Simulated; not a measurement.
# C6H14F2O4Zr: results and run times by method

C6H14F2O4Zr has 27 atoms, and is taken here with a charge of +1 and with spin multiplicity 2. A run at the PBE0-D4/def2-SVP level (269 basis functions) needed 26 s, on 4 threads of an Intel Xeon Platinum 8488C (Sapphire Rapids). Every run below took under a minute.

Neighbour distances include: Zr–F 1.93 to 1.97 Å, Zr–O 1.98 to 2.45 Å, Zr–C 3.02 to 3.04 Å, C–O 1.39 to 1.43 Å. Single points, computed with an electronic-structure code. Settings: def2-SVP (269 functions); unrestricted; no search from other starts; core potential. Each one ran with 4 threads of an Intel Xeon Platinum 8488C (Sapphire Rapids).
- PBE-D4 (started from an earlier run): 11 s; energy −783.33578 hartree
- HF (started from an earlier run): 16 s; energy −779.62098 hartree
- PBE0-D4: 26 s; energy −783.31625 hartree

No ratio to PBE-D4 is drawn for PBE0-D4, since the runs differ in settings.

The PBE0-D4 run was launched with `dft run in.yaml --threads 4 --pin off --events-out ev --progress --plain --max-ram 6963MiB`.

Each time is the wall time of a single run on a host shared with other jobs, which makes it rough. The times of the program are those of a development build of December 2026. The results hold for the settings shown, and need not be converged.
